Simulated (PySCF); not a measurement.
# C2H3Cl2O: results and run times by method

C2H3Cl2O (SMILES OC[C-](Cl)Cl) has 8 atoms, and is taken here with a charge of −1 and with spin multiplicity 1. A run at the M06-2X/ma-def2-TZVP level (205 basis functions) finished in 59 s in PySCF, on 1 thread of an Intel Xeon at 2.5 GHz.

Neighbour distances include: C–Cl 1.87 to 1.96 Å, C–O 1.41 Å, C–C 1.53 Å, O–H 0.97 Å. Single points, computed with PySCF 2.14.0 (with in-house routines). Settings: density fitting. Each one ran with 1 thread of an Intel Xeon at 2.5 GHz.
- M06-2X (ma-def2-TZVP, 205 functions; continuum solvent, methanol): 59 s; energy −1073.71563 hartree, HOMO–LUMO gap 6.99 eV
- ωB97X-D3(BJ) (def2-SVP, 93 functions; continuum solvent, toluene): 8.3 s; energy −1073.32234 hartree, HOMO–LUMO gap 10.60 eV

No cost ratio is given, since the runs differ in settings.

Times are wall-clock times, each measured once on a shared host, where other jobs can slow it. The results hold for the settings shown, and need not be converged.
